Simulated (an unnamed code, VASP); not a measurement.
Ba3SrTi4O12 at 2 levels of theory: results, times and hardware

The system is a crystal of composition Ba3SrTi4O12. A relaxation of cell and atoms at the r²SCAN level (20 atoms, 6×6×6 k mesh) finished in 27 min in VASP, with 4 MPI ranks on an Intel Xeon 6975P-C (Granite Rapids).

Starting cell: 20 atoms, space group I4mm, edges of 6.927 Å, angles of 108.3°, 110.1° and 110.1°, 12.79 Å³ per atom. Relaxation of cell and atoms, run with VASP 6.6.1. Settings: plane waves to 600 eV with PAW (Ba_sv, O, Sr_sv, Ti_sv); a 6×6×6 k mesh; no spin polarisation. r²SCAN took 27 min with 4 MPI ranks on an Intel Xeon 6975P-C (Granite Rapids). Result: relaxed volume 12.79 Å³/atom, gap 2.20 eV.

Starting cell: 20 atoms, space group I4mm, edges of 6.899 Å, angles of 109.2°, 109.6° and 109.6°, 12.64 Å³ per atom. Relaxation of cell and atoms, computed with the unnamed code. Further output: fields on a grid. Settings: plane waves to 420 eV with PAW; a 6×6×6 k mesh; no spin polarisation; PBE+U (U = 4 eV on Ti). Result: relaxed volume 13.01 Å³/atom, gap 2.28 eV.

The r²SCAN run was launched with:
    mpirun -np 4 vasp_std > vasp.out

Times are wall-clock times, each measured once on a host shared with other jobs, which makes it rough. Gaps are read on the k mesh, which can miss the band edges. The results hold for the settings shown, and need not be converged.
